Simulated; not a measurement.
# CHAlNSe: results and run times by method

CHAlNSe has 5 atoms, and is taken here with a charge of +1 and with spin multiplicity 1. A run at the r²SCAN-D4/def2-SVP level (83 basis functions) finished in 1.2 s, on 1 thread of an Intel Xeon 6975P-C (Granite Rapids).

Neighbour distances include: Al–Se 2.44 Å, C–Se 1.80 Å, Al–N 1.96 Å, Al–C 2.05 Å. Single points, computed with an electronic-structure code. Each one ran with 1 thread of an Intel Xeon 6975P-C (Granite Rapids).
- r²SCAN-D4 (def2-SVP, 83 functions; no search from other starts): 1.2 s; energy −2736.61090 hartree, HOMO–LUMO gap 3.47 eV
- HF (STO-3G, 38 functions): 0.18 s; energy −2704.10198 hartree

No ratio is drawn from the two times, since the runs differ in settings.

The r²SCAN-D4/def2-SVP run was launched with `dft run input.yaml --threads 1 --pin off --max-ram 2610MiB --events-out events.jsonl --progress --plain --runs-dir runs`.

Each time is the wall time of a single run on a host shared with other jobs, which makes it rough. The program was a development build of December 2026, and later builds may differ in speed. Unless noted, its times include a search for a lower state from other starts. The results hold for the settings shown, and need not be converged.
